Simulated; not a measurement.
# What PBE and r²SCAN cost for CuGa63O96

The system is a supercell of composition CuGa63O96 with a charge of −2 per cell. A run at the r²SCAN level (160 atoms, 1×1×1 k mesh) took 11 s, on one NVIDIA H100 GPU and 4 threads of an AMD EPYC 7R13 (Zen 3). Every run below took under five minutes.

Cell: 160 atoms, edges of 12.456, 12.333 and 11.754 Å, angles of 90°, 103.7° and 90°, 10.96 Å³ per atom. Single points with forces, computed with an electronic-structure code. Settings: spin-polarised; total moment held. Each run used one NVIDIA H100 GPU and 4 threads of an AMD EPYC 7R13 (Zen 3).

| Method | Basis | k mesh | Gap (eV) | Largest force (eV/Å) | Net moment (μB) | Wall time | Notes |
| --- | --- | --- | --- | --- | --- | --- | --- |
| PBE | PAW (an earlier set), 420 eV | 2×2×2 shifted | none | 0.053 | 2.00 | 76 s | started from an earlier run; also populations, field gradients and analysis of states |
| r²SCAN | PAW (an earlier set), 500 eV | 1×1×1 | 0.03 | 0.324 | 2.00 | 11 s |  |

No ratio is drawn from the two times, since the runs differ in settings.

Each time is the wall time of a single run on a shared host, where other jobs can slow it. Other jobs may have used the GPU too. The times of the program are those of a development build of December 2026. With spin, its times can include a search for a lower state. Gaps lie between the cell's highest filled and lowest empty level on the k mesh. The results hold for the settings shown, and need not be converged.
